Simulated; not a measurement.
# The cost of calculations on CaSn31O63

The system is a supercell of composition CaSn31O63. A run at the HSE06 level (95 atoms, 1×1×1 k mesh) took 28 s, on one NVIDIA H100 GPU and 4 threads of an AMD EPYC 7R13 (Zen 3), building on an earlier run. Every run below took under a minute.

Cell: 95 atoms, edges of 11.626, 11.626 and 13.654 Å, angles of 54°, 54° and 71.9°, 12.71 Å³ per atom. Single points with forces, run with an electronic-structure code. Settings: a 1×1×1 k mesh; no spin polarisation. Each one ran with one NVIDIA H100 GPU and 4 threads of an AMD EPYC 7R13 (Zen 3).

| Method | Basis | Gap (eV) | Largest force (eV/Å) | Wall time | Notes |
| --- | --- | --- | --- | --- | --- |
| PBE | PAW (an earlier set), 420 eV | 0.58 | 0.022 | 5.8 s | started from an earlier run |
| r²SCAN | PAW (an earlier set), 500 eV | 1.17 | 0.437 | 5.8 s |  |
| HSE06 | PAW (an earlier set), 420 eV | 2.21 | 0.632 | 28 s | started from an earlier run; also populations and analysis of states |

No ratio to PBE is drawn for r²SCAN or HSE06, since the runs differ in settings. From PBE to HSE06 the gap goes from 0.58 to 2.21 eV.

Each time is the wall time of a single run on a host shared with other jobs, which makes it rough. Other jobs may have used the GPU too. The program was a development build of December 2026, and later builds may differ in speed. Gaps lie between the cell's highest filled and lowest empty level on the k mesh. The results hold for the settings shown, and need not be converged.
